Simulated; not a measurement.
# Timings for CH3F2Ga: PBE, CCSD(T) and more

CH3F2Ga has 7 atoms, and is taken here with a charge of +1 and with spin multiplicity 2. A run at the CCSD(T)/def2-SVP level (89 basis functions) took 2.0 min, on 1 thread of an Arm Neoverse V2. Every run below took under five minutes.

Neighbour distances: Ga–F 1.75 Å, Ga–C 1.93 Å, C–H 1.09 Å. Single points, computed with an electronic-structure code. Settings: def2-SVP (89 functions); unrestricted. Each run used 1 thread of an Arm Neoverse V2.

| Method | Energy (hartree) | Correlation energy (hartree) | Wall time | Notes |
| --- | --- | --- | --- | --- |
| PBE | −2163.15054 | – | 16 s |  |
| revPBE | −2163.46941 | – | 15 s |  |
| r²SCAN | −2163.56559 | – | 33 s |  |
| HF | −2160.97280 | – | 6.0 s |  |
| B3LYP | −2163.72251 | – | 17 s |  |
| PBE0 | −2163.17889 | – | 16 s |  |
| ωB97X | −2163.65704 | – | 76 s |  |
| B2PLYP | −2163.10988 | – | 27 s | 12 frozen orbitals |
| MP2 | −2161.68075 | −0.70795 | 11 s | 12 frozen orbitals |
| CCSD(T) | −2161.71025 | −0.73745 | 2.0 min | 12 frozen orbitals |

No ratio to PBE is drawn for the higher levels, because of different settings or searches for a lower state. MP2 gives 96 % of the correlation energy of CCSD(T).

The CCSD(T) run was launched with `dft run in.yaml --threads 1 --pin off --max-ram 2610MiB --events-out events.jsonl --progress --plain --runs-dir runs`.

Each time is the wall time of a single run on a shared host, where other jobs can slow it. The times of the program are those of a development build of December 2026. Unless noted, its times include a search for a lower state from other starts. Results belong to these settings; their convergence is not shown here.
